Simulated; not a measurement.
# What PBE and MP2 cost for W4S7

W4S7 has 11 atoms, and is taken here as neutral and with spin multiplicity 5, which need not be its ground state. A run at the MP2/def2-SVP level (254 basis functions) needed 76 s, on 4 threads of an AMD EPYC 7B13 (Zen 3), building on an earlier run.

Neighbour distances: W–W 2.48 to 3.09 Å, W–S 2.18 to 2.37 Å. Single points, run with an electronic-structure code. Settings: def2-SVP (254 functions); unrestricted; no search from other starts; core potential; started from an earlier run. Each one ran with 4 threads of an AMD EPYC 7B13 (Zen 3).
- LDA: 8.5 s; energy −3045.49339 hartree
- PBE-D4: 17 s; energy −3054.44304 hartree
- r²SCAN-D4: 47 s; energy −3055.38022 hartree
- B3LYP-D4: 30 s; energy −3055.58347 hartree
- PBE0-D4: 32 s; energy −3054.38684 hartree
- MP2 (35 frozen orbitals): 76 s; energy −3050.07383 hartree, correlation energy −2.39161 hartree

No ratio to PBE-D4 is drawn for the higher levels, because of a start from an earlier run. ⟨S²⟩ of the unrestricted determinant reaches 7.28, against 6.00 for a pure spin state.

The MP2 run was launched with `dft run in.yaml --threads 4 --pin off --events-out ev --progress --plain --max-ram 6963MiB`.

Times are wall-clock times, each measured once on a shared host, where other jobs can slow it. The times of the program are those of a development build of December 2026. Results belong to these settings; their convergence is not shown here.
